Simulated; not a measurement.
# BSiNH3: results and run times by method

BSiNH3 has 6 atoms, and is taken here as neutral and with spin multiplicity 2. A run at the CCSD(T)/def2-TZVPP level (146 basis functions) took 36 s, on 2 threads of an Arm Neoverse V1. Every run below took under a minute.

Neighbour distances: Si–N 1.70 Å, B–N 1.25 Å, Si–H 1.49 Å, B–H 1.17 Å. Single points, computed with an electronic-structure code. Settings: def2-TZVPP (146 functions); unrestricted. Hardware for each run: 2 threads of an Arm Neoverse V1.
- PBE-D4: 2.1 s; energy −370.65902 hartree
- r²SCAN-D4: 4.7 s; energy −370.84338 hartree
- B3LYP-D4: 2.9 s; energy −370.95479 hartree
- PBE0-D4: 2.6 s; energy −370.69302 hartree
- ωB97M-V: 9.0 s; energy −370.85883 hartree
- CCSD(T) (7 frozen orbitals): 36 s; energy −370.29017 hartree, correlation energy −0.43659 hartree

No ratio to PBE-D4 is drawn for the higher levels, because of different settings or searches for a lower state.

The CCSD(T) run was launched with `dft run in.yaml --threads 2 --pin off --events-out ev --progress --plain --max-ram 4352MiB`.

Each time is the wall time of a single run on a host shared with other jobs, which makes it rough. The times of the program are those of a development build of December 2026. Unless noted, its times include a search for a lower state from other starts. The results hold for the settings shown, and need not be converged.
